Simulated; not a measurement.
# CH3ClF2OSi at 2 levels of theory: results, times and hardware

CH3ClF2OSi has 9 atoms, and is taken here with a charge of +1 and with spin multiplicity 2. A run at the B2GP-PLYP/cc-pVTZ level (230 basis functions) needed 49 s, on 4 threads of an Arm Neoverse V1.

Neighbour distances include: Si–F 1.58 Å, C–Cl 1.79 Å, Si–O 1.61 Å, Si–C 1.86 Å. Single points with forces, run with an electronic-structure code. Settings: unrestricted. Each run used 4 threads of an Arm Neoverse V1.
- B97M-V (aug-cc-pVTZ, 353 functions): 65 s; energy −1064.18819 hartree
- B2GP-PLYP (cc-pVTZ, 230 functions; 14 frozen orbitals): 49 s; energy −1063.89122 hartree

No cost ratio is given, since the runs differ in settings.

The B2GP-PLYP/cc-pVTZ run was launched with `dft run in.yaml --threads 4 --pin off --events-out ev --progress --plain --max-ram 10444MiB`.

Times are wall-clock times, each measured once on a shared host, where other jobs can slow it. The times of the program are those of a development build of December 2026. Unless noted, its times include a search for a lower state from other starts. Results belong to these settings; their convergence is not shown here.
